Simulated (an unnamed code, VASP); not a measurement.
# CaPtS3 at 2 levels of theory: results, times and hardware

The system is a crystal of composition CaPtS3. A relaxation of cell and atoms at the r²SCAN+rVV10 level (5 atoms, 6×6×6 k mesh) took 9.4 min in VASP, with 1 MPI rank on an AMD EPYC (Zen 5).

Starting cell: 5 atoms, space group Pm-3m, edges of 4.705 Å, angles of 90°, 20.84 Å³ per atom. Relaxation of cell and atoms, computed with VASP 6.6.1. Settings: plane waves to 550 eV with PAW (Ca_sv, Pt, S); a 6×6×6 k mesh; no spin polarisation. r²SCAN+rVV10 took 9.4 min with 1 MPI rank on an AMD EPYC (Zen 5). Result: relaxed volume 21.19 Å³/atom, no gap.

The time of r²SCAN+rVV10 includes a first relaxation with PBE, which took 74 s.

Starting cell: 5 atoms, space group Pm-3m, edges of 4.684 Å, angles of 90°, 20.55 Å³ per atom. Relaxation of cell and atoms, run with the unnamed code. Settings: plane waves to 420 eV with PAW; a 4×4×4 k mesh; no spin polarisation. PBE result: relaxed volume 21.69 Å³/atom, no gap.

Each step of the r²SCAN+rVV10 run was launched with `mpirun -np 1 vasp_std > vasp.out`.

Each time is the wall time of a single run on a shared host, where other jobs can slow it. Results belong to these settings; their convergence is not shown here.
